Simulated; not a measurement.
# Timings for C6H7FOS: r²SCAN, CCSD(T) and more

C6H7FOS (SMILES C=CC(=S)OC(F)C=C) has 16 atoms, and is taken here as neutral and with spin multiplicity 1. A run at the CCSD(T)/def2-SVP level (165 basis functions) needed 85 s, on 4 threads of an Arm Neoverse V2.

Neighbour distances include: C–S 1.65 Å, C–F 1.37 Å, C–O 1.34 to 1.43 Å, C–C 1.33 to 1.50 Å. Single points, run with an electronic-structure code. Hardware for each run: 4 threads of an Arm Neoverse V2.
- MP2 (def2-TZVPP, 388 functions; 13 frozen orbitals): 20 s; energy −804.83639 hartree, correlation energy −1.60827 hartree
- CCSD(T) (def2-SVP, 165 functions; 13 frozen orbitals): 85 s; energy −804.01531 hartree, correlation energy −1.39718 hartree

No cost ratio is given, since the runs differ in settings.

Another geometry was used too. Neighbour distances include: C–S 1.64 Å, C–F 1.37 Å, C–O 1.34 to 1.40 Å, C–C 1.32 to 1.50 Å. Single point, computed with an electronic-structure code. Settings: def2-SVP (165 functions); no search from other starts. r²SCAN-D4 took 2.8 s on 4 threads of an Arm Neoverse V2. Result: energy −805.37495 hartree.

The CCSD(T)/def2-SVP run was launched with `dft run input.yaml --threads 4 --pin off --max-ram 7830MiB --events-out events.jsonl --progress --plain --runs-dir runs`.

Each time is the wall time of a single run on a shared host, where other jobs can slow it. The times of the program are those of a development build of December 2026. Unless noted, its times include a search for a lower state from other starts. The results hold for the settings shown, and need not be converged.
